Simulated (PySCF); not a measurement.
How long does PBE0 take for C5H6F2?

C5H6F2 (SMILES C=C=CC(C)(F)F) has 13 atoms, and is taken here as neutral and with spin multiplicity 1. An NMR calculation at the PBE0/6-31G level (75 basis functions) finished in 6.3 s in PySCF, on 1 thread of an Arm Neoverse V2. Every run below took under a minute.

Neighbour distances: C–F 1.36 Å, C–C 1.31 to 1.51 Å, C–H 1.09 to 1.10 Å. NMR calculations, run with PySCF 2.14.0 (with in-house routines). Settings: density fitting. Each run used 1 thread of an Arm Neoverse V2.

Method    Basis                     Mean C shielding (ppm)  Mean H shielding (ppm)  HOMO–LUMO gap (eV)  Wall time  Notes
BP86      pcSseg-1 (149 functions)  69.8                    27.88                   5.67                16 s
PBE       pcSseg-1 (149 functions)  70.2                    27.82                   5.66                17 s
B97-2     pcSseg-1 (149 functions)  75.2                    27.96                   7.54                12 s
PBE0      6-31G (75 functions)      95.7                    29.16                   8.03                6.3 s      also field gradients
mPW1PW91  pcSseg-1 (149 functions)  73.1                    27.88                   7.87                12 s

On like hardware and at like settings, mPW1PW91/pcSseg-1 took about 0.75 times as long as PBE/pcSseg-1. A ratio under one can come from fewer iterations or a quieter host. No ratio to PBE/pcSseg-1 is drawn for PBE0/6-31G, since the runs differ in settings.

Each time is the wall time of a single run on a host shared with other jobs, which makes it rough. The results hold for the settings shown, and need not be converged.
